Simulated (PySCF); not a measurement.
# The cost of calculations on C7H5NO2

C7H5NO2 (SMILES C=Nc1coc2ccoc12) has 15 atoms, and is taken here as neutral and with spin multiplicity 1. An NMR calculation at the PBE0/pcSseg-1 level (195 basis functions) needed 50 s in PySCF, on 1 thread of an Arm Neoverse N1. Every run below took under five minutes.

Neighbour distances: C–O 1.35 to 1.36 Å, C–N 1.26 to 1.37 Å, C–C 1.37 to 1.43 Å, C–H 1.07 to 1.09 Å. NMR calculations, computed with PySCF 2.14.0 (with in-house routines). Settings: density fitting. Each run used 1 thread of an Arm Neoverse N1.

| Method | Basis | Mean C shielding (ppm) | Mean H shielding (ppm) | HOMO–LUMO gap (eV) | Wall time | Notes |
| --- | --- | --- | --- | --- | --- | --- |
| B97-D | pcSseg-1 (195 functions) | 43.3 | 24.14 | 3.24 | 37 s | continuum solvent, methanol |
| PBE | ANO-RCC-VDZP (165 functions) | 51.0 | 23.94 | 3.25 | 3.4 min |  |
| PBE0 | pcSseg-1 (195 functions) | 43.6 | 24.08 | 5.14 | 50 s | also field gradients |

No ratio to PBE/ANO-RCC-VDZP is drawn for PBE0/pcSseg-1, since the runs differ in settings.

Each time is the wall time of a single run on a host shared with other jobs, which makes it rough. Results belong to these settings; their convergence is not shown here.
